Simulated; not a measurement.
# BH4 at 13 levels of theory: results, times and hardware

BH4 has 5 atoms, and is taken here with a charge of −1 and with spin multiplicity 3, which need not be its ground state. A run at the CCSDT(Q)/aug-cc-pVTZ level (138 basis functions) took 3.4 min, on one NVIDIA H100 GPU and 2 threads of an AMD EPYC 7R13 (Zen 3). Every run below took under five minutes.

Neighbour distances: B–H 1.24 Å. Single points, run with an electronic-structure code. Settings: aug-cc-pVTZ (138 functions); unrestricted.

| Method | Energy (hartree) | Correlation energy (hartree) | Wall time | Hardware | Notes |
| --- | --- | --- | --- | --- | --- |
| BLYP | −27.06360 | – | 15 s | 1 × NVIDIA H100 + 2 threads, AMD EPYC 7R13 (Zen 3) |  |
| PBE | −27.03563 | – | 24 s | 1 × NVIDIA H100 + 2 threads, AMD EPYC 7R13 (Zen 3) |  |
| r²SCAN | −27.06189 | – | 29 s | 1 × NVIDIA H100 + 2 threads, AMD EPYC 7R13 (Zen 3) |  |
| HF | −26.82643 | – | 7.5 s | 1 thread, AMD EPYC 7R13 (Zen 3) |  |
| B3LYP | −27.09716 | – | 21 s | 1 × NVIDIA H100 + 2 threads, AMD EPYC 7R13 (Zen 3) |  |
| PBE0 | −27.03881 | – | 14 s | 1 × NVIDIA H100 + 2 threads, AMD EPYC 7R13 (Zen 3) |  |
| ωB97M-V | −27.03331 | – | 14 s | 1 × NVIDIA H100 + 2 threads, AMD EPYC 7R13 (Zen 3) |  |
| B2PLYP | −27.03688 | – | 30 s | 1 × NVIDIA H100 + 2 threads, AMD EPYC 7R13 (Zen 3) | 1 frozen orbital |
| RPA@PBE | −27.14096 | −0.34204 | 25 s | 1 × NVIDIA H100 + 2 threads, AMD EPYC 7R13 (Zen 3) | 1 frozen orbital |
| CCSD(T) | −26.99389 | −0.16746 | 42 s | 1 × NVIDIA H100 + 2 threads, AMD EPYC 7R13 (Zen 3) | 1 frozen orbital |
| CCSDT(Q) | −26.99542 | −0.16899 | 3.4 min | 1 × NVIDIA H100 + 2 threads, AMD EPYC 7R13 (Zen 3) | 1 frozen orbital |

No ratio to PBE is drawn for the higher levels, because of searches for a lower state. The highest filled level lies above zero in at least one run, where the extra charge is then held only by the finite basis. CCSDT(Q) lies 1.53 millihartree below CCSD(T).

Another geometry was used too. Neighbour distances: B–H 1.23 Å. Single points, computed with an electronic-structure code. Settings: 6-31G (17 functions); unrestricted. Each run used 1 thread of an Intel Xeon Platinum 8259CL (Cascade Lake).

| Method | Energy (hartree) | Correlation energy (hartree) | Wall time | Notes |
| --- | --- | --- | --- | --- |
| PBE | −26.82137 | – | 4.2 s |  |
| MP2 | −26.66371 | −0.06798 | 0.36 s | 1 frozen orbital |
| full CI | −26.69502 | – | 45 s | 1 frozen orbital |

No ratio to PBE is drawn for MP2 or full CI, because of searches for a lower state.

The CCSDT(Q)/aug-cc-pVTZ run was launched with `dft run in.yaml --threads 2 --pin off --events-out ev --progress --plain --max-ram 16896MiB --backend cuda --devices 0, --max-vram 18GiB`.

Times are wall-clock times, each measured once on a host shared with other jobs, which makes it rough. Other jobs may have used the GPU too. The times of the program are those of a development build of December 2026. Unless noted, its times include a search for a lower state from other starts. Results belong to these settings; their convergence is not shown here.
